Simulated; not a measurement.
# What HF and r²SCAN cost for C4H11PSi2

C4H11PSi2 (SMILES [SiH3]P[SiH2]C1=CCC1) has 18 atoms, and is taken here as neutral and with spin multiplicity 1. A run at the r²SCAN-D4/def2-SVP level (165 basis functions) needed 2.1 s, on 4 threads of an Arm Neoverse V2.

Neighbour distances include: Si–P 2.23 to 2.24 Å, Si–C 1.87 Å, C–C 1.34 to 1.55 Å, P–H 1.38 Å. Single points, run with an electronic-structure code. Hardware for each run: 4 threads of an Arm Neoverse V2.
- r²SCAN-D4 (def2-SVP, 165 functions; no search from other starts): 2.1 s; energy −1078.75443 hartree
- HF (STO-3G, 58 functions): 0.20 s; energy −1064.12610 hartree

No ratio is drawn from the two times, since the runs differ in settings.

The r²SCAN-D4/def2-SVP run was launched with `dft run input.yaml --threads 4 --pin off --max-ram 7830MiB --events-out events.jsonl --progress --plain --runs-dir runs`.

Each time is the wall time of a single run on a host shared with other jobs, which makes it rough. The times of the program are those of a development build of December 2026. Unless noted, its times include a search for a lower state from other starts. Results belong to these settings; their convergence is not shown here.
